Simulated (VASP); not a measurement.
# La4Co2Si4O5: results and run times by method

The system is an interface cell of composition La4Co2Si4O5. A run at the r²SCAN+rVV10 level (15 atoms, 12×12×1 k mesh) finished in 2.6 h in VASP, with 1 MPI rank on an AMD EPYC (Zen 5).

Starting cell: 15 atoms, edges of 3.922, 3.922 and 28.237 Å, angles of 90°, 90° and 120°. Relaxation of the atoms, computed with VASP 6.6.1. Settings: plane waves to 520 eV with PAW (Co, La, O, Si); an 8×8×1 k mesh; no spin polarisation. PBE-D3(BJ) took 3.3 h with 1 MPI rank on an Intel Xeon. Result: no gap.

Another structure of this composition: 15 atoms, edges of 3.920, 3.920 and 29.234 Å, angles of 90°, 90° and 120°. Single point with forces and stress, run with VASP 6.6.1. Settings: plane waves to 580 eV with PAW (Co, La, O, Si); a 12×12×1 k mesh; no spin polarisation. r²SCAN+rVV10 took 2.6 h with 1 MPI rank on an AMD EPYC (Zen 5). Result: no gap, largest force 0.047 eV/Å.

The time of r²SCAN+rVV10 includes a first step with PBE, which took 60 min.

Each step of the r²SCAN+rVV10 run was launched with `mpirun -np 1 vasp_std > vasp.out`.

Each time is the wall time of a single run on a shared host, where other jobs can slow it. Results belong to these settings; their convergence is not shown here.
